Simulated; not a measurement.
# What LDA and CCSD(T) cost for C3H7BO

C3H7BO has 12 atoms, and is taken here as neutral and with spin multiplicity 1. A run at the CCSD(T)/def2-TZVPP level (253 basis functions) needed 2.5 min, on 4 threads of an Arm Neoverse V1. Every run below took under five minutes.

Neighbour distances include: C–O 1.20 Å, C–C 1.48 to 1.54 Å, B–C 1.56 to 1.95 Å, C–H 1.09 to 1.13 Å. Single points, computed with an electronic-structure code. Hardware for each run: 4 threads of an Arm Neoverse V1.

| Method | Basis | Energy (hartree) | Correlation energy (hartree) | HOMO–LUMO gap (eV) | Dipole (D) | Wall time | Notes |
| --- | --- | --- | --- | --- | --- | --- | --- |
| LDA | def2-TZVPP (253 functions) | −216.71220 | – | 4.07 | – | 1.2 s |  |
| BLYP-D4 | def2-TZVPP (253 functions) | −218.57980 | – | 4.24 | – | 2.1 s |  |
| B97M-V | def2-TZVPP (253 functions) | −218.64411 | – | 5.02 | – | 9.0 s |  |
| r²SCAN-D4 | def2-TZVPP (253 functions) | −218.52541 | – | 4.74 | 2.72 | 4.9 s | also forces |
| HSE06-D4 | def2-TZVPP (253 functions) | −218.38257 | – | 6.15 | – | 2.7 s |  |
| PBE0-D4 | def2-TZVPP (253 functions) | −218.39574 | – | 6.95 | – | 2.6 s |  |
| r²SCANh-D4 | def2-TZVPP (253 functions) | −218.51532 | – | 5.77 | – | 4.4 s |  |
| B2PLYP | def2-TZVPP (253 functions) | −218.46389 | – | – | – | 5.5 s | 5 frozen orbitals |
| MP2 | def2-QZVPP (495 functions) | −218.18263 | −0.90280 | – | – | 30 s | 5 frozen orbitals |
| RPA@PBE | def2-TZVPP (253 functions) | −218.60933 | −1.39295 | – | – | 4.7 s | 5 frozen orbitals |
| CCSD(T) | def2-TZVPP (253 functions) | −218.19060 | −0.92093 | – | – | 2.5 min | 5 frozen orbitals |

On like hardware and at like settings, B2PLYP/def2-TZVPP took about 4.4 times as long as LDA/def2-TZVPP, RPA@PBE/def2-TZVPP about 3.8 times and CCSD(T)/def2-TZVPP about 120 times. No ratio to LDA/def2-TZVPP is drawn for r²SCAN-D4/def2-TZVPP or MP2/def2-QZVPP, since the runs differ in settings.

The CCSD(T)/def2-TZVPP run was launched with `dft run in.yaml --threads 4 --pin off --events-out ev --progress --plain --max-ram 10444MiB`.

Each time is the wall time of a single run on a host shared with other jobs, which makes it rough. The times of the program are those of a development build of December 2026. Unless noted, its times include a search for a lower state from other starts. Results belong to these settings; their convergence is not shown here.
